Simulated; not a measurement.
The cost of calculations on SnH3S

SnH3S has 5 atoms, and is taken here as neutral and with spin multiplicity 2. A run at the CCSD(T)/def2-TZVPP level (134 basis functions) took 45 s, on 2 threads of an Arm Neoverse V2. Every run below took under a minute.

Neighbour distances: Sn–S 2.80 Å, Sn–H 1.78 Å, S–H 1.34 Å. Single points, run with an electronic-structure code. Settings: def2-TZVPP (134 functions); unrestricted; core potential. Hardware for each run: 2 threads of an Arm Neoverse V2.

Method     Energy (hartree)  Correlation energy (hartree)  Wall time  Notes
PBE-D4     −614.09966        –                             1.6 s
r²SCAN-D4  −614.32653        –                             4.4 s
B3LYP-D4   −614.37917        –                             2.4 s
PBE0-D4    −614.14123        –                             2.4 s
ωB97M-V    −614.19207        –                             9.5 s
CCSD(T)    −613.15215        −0.53425                      45 s       9 frozen orbitals

No ratio to PBE-D4 is drawn for the higher levels, because of different settings or searches for a lower state.

The CCSD(T) run was launched with:
    dft run in.yaml --threads 2 --pin off --events-out ev --progress --plain --max-ram 4352MiB

Each time is the wall time of a single run on a host shared with other jobs, which makes it rough. The program was a development build of December 2026, and later builds may differ in speed. Unless noted, its times include a search for a lower state from other starts. Results belong to these settings; their convergence is not shown here.
